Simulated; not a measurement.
# How long does CCSD(T) take for CH2CuFO?

CH2CuFO (SMILES O[CH+][Cu-][F]) has 6 atoms, and is taken here as neutral and with spin multiplicity 1. A run at the CCSD(T)/def2-TZVP level (150 basis functions) needed 4.9 min, on 1 thread of an AMD EPYC (Zen 3). Every run below took under ten minutes.

Neighbour distances include: Cu–F 1.67 Å, Cu–C 1.84 Å, C–O 1.30 Å, O–H 0.98 Å. Single points, computed with an electronic-structure code. Each one ran with 1 thread of an AMD EPYC (Zen 3).
- r²SCAN-D4 (def2-SVP, 83 functions; no search from other starts): 5.7 s; energy −1854.34826 hartree
- HF (STO-3G, 35 functions): 6.3 s; energy −1830.65207 hartree

No ratio is drawn from the two times, since the runs differ in settings.

Another geometry was used too. Neighbour distances include: Cu–F 1.75 Å, Cu–C 1.82 Å, C–O 1.30 Å, O–H 0.97 Å. Single point, computed with an electronic-structure code. Settings: def2-TZVP (150 functions). CCSD(T) (8 frozen orbitals) took 4.9 min on 1 thread of an AMD EPYC (Zen 3). Result: energy −1853.61105 hartree, correlation energy −1.31318 hartree.

The CCSD(T)/def2-TZVP run was launched with `dft run input.yaml --threads 1 --pin off --max-ram 2610MiB --events-out events.jsonl --progress --plain --runs-dir runs`.

Times are wall-clock times, each measured once on a host shared with other jobs, which makes it rough. The program was a development build of December 2026, and later builds may differ in speed. Unless noted, its times include a search for a lower state from other starts. Results belong to these settings; their convergence is not shown here.
